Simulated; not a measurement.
# TiZn16O16 at 3 levels of theory: results, times and hardware

The system is a supercell of composition TiZn16O16. A run at the HSE06 level (33 atoms, 1×1×1 shifted k mesh) took 42 s, on 8 threads of an Intel Xeon Platinum 8559C (Emerald Rapids), building on an earlier run. Every run below took under a minute.

Cell: 33 atoms, edges of 6.560, 6.560 and 10.588 Å, angles of 90°, 90° and 120°, 11.96 Å³ per atom. Single points with forces, run with an electronic-structure code. Settings: a 1×1×1 shifted k mesh; no spin polarisation. Each one ran with 8 threads of an Intel Xeon Platinum 8559C (Emerald Rapids).
- PBE (plane waves to 550 eV with PAW (an earlier set)): 3.7 s; gap 1.34 eV, largest force 0.012 eV/Å
- r²SCAN (plane waves to 500 eV with PAW (an earlier set)): 5.8 s; gap 1.54 eV, largest force 0.232 eV/Å
- HSE06 (plane waves to 420 eV with PAW (an earlier set); started from an earlier run; also populations and analysis of states): 42 s; gap 2.24 eV, largest force 0.397 eV/Å

No ratio to PBE is drawn for r²SCAN or HSE06, since the runs differ in settings. At one k point in this cell, the results of HSE06 may be off.

The HSE06 run was launched with `dft run input.yaml --threads 8 --pin off --max-ram 19783MiB --backend cpu --events-out ev --progress --plain --runs-dir out`.

Times are wall-clock times, each measured once on a host shared with other jobs, which makes it rough. The program was a development build of December 2026, and later builds may differ in speed. Gaps lie between the cell's highest filled and lowest empty level on the k mesh. The 1×1×1 mesh is coarse, and a denser one would cost more. Results belong to these settings; their convergence is not shown here.
